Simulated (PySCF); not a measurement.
# C4H3F2NSe: results and run times by method

C4H3F2NSe (SMILES N#CC1[Se]C(F)C1F) has 11 atoms, and is taken here as neutral and with spin multiplicity 1. A TDDFT calculation at the PBE0/def2-SVPD level (211 basis functions) needed 44 s in PySCF, on 1 thread of an Intel Xeon Platinum 8488C (Sapphire Rapids). Every run below took under a minute.

Neighbour distances include: C–Se 2.00 to 2.02 Å, C–F 1.35 to 1.36 Å, C–N 1.14 Å, C–C 1.43 to 1.53 Å. TDDFT calculations with polarisability, run with PySCF 2.14.0 (with in-house routines). Settings: density fitting. Each one ran with 1 thread of an Intel Xeon Platinum 8488C (Sapphire Rapids).

| Method | Basis | Lowest singlet excitation (eV) | HOMO–LUMO gap (eV) | Wall time | Notes |
| --- | --- | --- | --- | --- | --- |
| PBE0 | def2-SVPD (211 functions) | 3.90 | 5.56 | 44 s | 6 singlets and 2 triplets |
| ωB97X | Sadlej pVTZ (259 functions) | 3.96 | 9.97 | 55 s | 1 singlet; Tamm–Dancoff |

No cost ratio is given, since the runs differ in settings.

Each time is the wall time of a single run on a host shared with other jobs, which makes it rough. The results hold for the settings shown, and need not be converged.
